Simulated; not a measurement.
# Timings for ScIn: PBE and r²SCAN

The system is a crystal of composition ScIn. A relaxation of cell and atoms at the r²SCAN level (2 atoms, 16×16×16 k mesh) finished in 56 s, on 1 thread of an Arm Neoverse V2. Every run below took under a minute.

Starting cell: 2 atoms, space group Pm-3m, edges of 3.566 Å, angles of 90°, 22.67 Å³ per atom. Relaxations of cell and atoms, computed with an electronic-structure code. Settings: a 16×16×16 k mesh; no spin polarisation. Hardware for each run: 1 thread of an Arm Neoverse V2.
- PBE (plane waves to 420 eV with PAW): 27 s; relaxed volume 22.77 Å³/atom, no gap
- r²SCAN (plane waves to 500 eV with PAW; also fields on a grid): 56 s; relaxed volume 22.32 Å³/atom, no gap

No ratio is drawn from the two times, since the runs differ in settings.

The r²SCAN run was launched with `dft run input.yaml --threads 1 --pin off --max-ram 3072MiB --backend cpu --events-out ev --progress --plain --runs-dir out`.

Each time is the wall time of a single run on a shared host, where other jobs can slow it. The program was a development build of December 2026, and later builds may differ in speed. Results belong to these settings; their convergence is not shown here.
